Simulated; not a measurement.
# Ca3 at 10 levels of theory: results, times and hardware

Ca3 has 3 atoms, and is taken here with a charge of +1 and with spin multiplicity 2. A run at the CCSD(T)/def2-TZVPP level (108 basis functions) took 11 s, on 4 threads of an Arm Neoverse V1, building on an earlier run. Every run below took under a minute.

Neighbour distances: Ca–Ca 3.73 to 4.33 Å. Single points, computed with an electronic-structure code. Settings: unrestricted; started from an earlier run. Hardware for each run: 4 threads of an Arm Neoverse V1.

| Method | Basis | Energy (hartree) | Correlation energy (hartree) | Wall time | Notes |
| --- | --- | --- | --- | --- | --- |
| LDA | def2-TZVP (108 functions) | −2026.98640 | – | 1.2 s | no search from other starts |
| PBE | def2-TZVP (108 functions) | −2031.84760 | – | 2.5 s | no search from other starts |
| r²SCAN | def2-TZVP (108 functions) | −2032.38643 | – | 22 s | no search from other starts |
| LC-ωPBE | def2-TZVP (108 functions) | −2032.02044 | – | 9.0 s | no search from other starts |
| PBE0 | def2-TZVP (108 functions) | −2031.98388 | – | 15 s | also forces |
| r²SCANh | def2-TZVP (108 functions) | −2032.38769 | – | 28 s | no search from other starts |
| PBE-QIDH | def2-TZVP (108 functions) | −2031.68046 | – | 6.0 s | 15 frozen orbitals; no search from other starts |
| MP2 | def2-TZVP (108 functions) | −2030.66442 | −0.57321 | 1.9 s | 15 frozen orbitals; no search from other starts |
| RPA@PBE | def2-TZVP (108 functions) | −2031.00742 | −0.96059 | 3.3 s | 15 frozen orbitals; no search from other starts |
| CCSD(T) | def2-TZVPP (108 functions) | −2030.74825 | −0.65705 | 11 s | 15 frozen orbitals; no search from other starts |

No ratio to PBE/def2-TZVP is drawn for the higher levels, because of different settings or a start from an earlier run. ⟨S²⟩ of the unrestricted determinant reaches 1.38, against 0.75 for a pure spin state. The T1 diagnostic reaches 0.053, so coupled cluster is less dependable here than usual.

The CCSD(T)/def2-TZVPP run was launched with `dft run in.yaml --threads 4 --pin off --events-out ev --progress --plain --max-ram 3916MiB`.

Times are wall-clock times, each measured once on a host shared with other jobs, which makes it rough. The times of the program are those of a development build of December 2026. Unless noted, its times include a search for a lower state from other starts. The results hold for the settings shown, and need not be converged.
